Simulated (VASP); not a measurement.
# The cost of calculations on W6O

The system is a slab of composition W6O. A run at the r²SCAN level (7 atoms, 10×7×1 k mesh) took 38 min in VASP, with 1 MPI rank on an Intel Xeon.

Cell: 7 atoms, edges of 2.841, 4.017 and 26.101 Å, angles of 90°. Single points with forces and stress, computed with VASP 6.6.1. Settings: plane waves to 520 eV with PAW (O, W_sv); a 10×7×1 k mesh; no spin polarisation.

| Method | Gap (eV) | Largest force (eV/Å) | Wall time | Hardware |
| --- | --- | --- | --- | --- |
| PBE | none | 1.804 | 13 min | 1 MPI rank, AMD EPYC (Zen 5) |
| r²SCAN | none | 2.068 | 38 min | 1 MPI rank, Intel Xeon |

No cost ratio is given, since the runs differ in hardware and settings. The forces show that the atoms are well away from equilibrium. The time of r²SCAN includes a first step with PBE, which took 10 min.

Each step of the r²SCAN run was launched with `mpirun -np 1 vasp_std > vasp.out`.

Each time is the wall time of a single run on a shared host, where other jobs can slow it. Results belong to these settings; their convergence is not shown here.
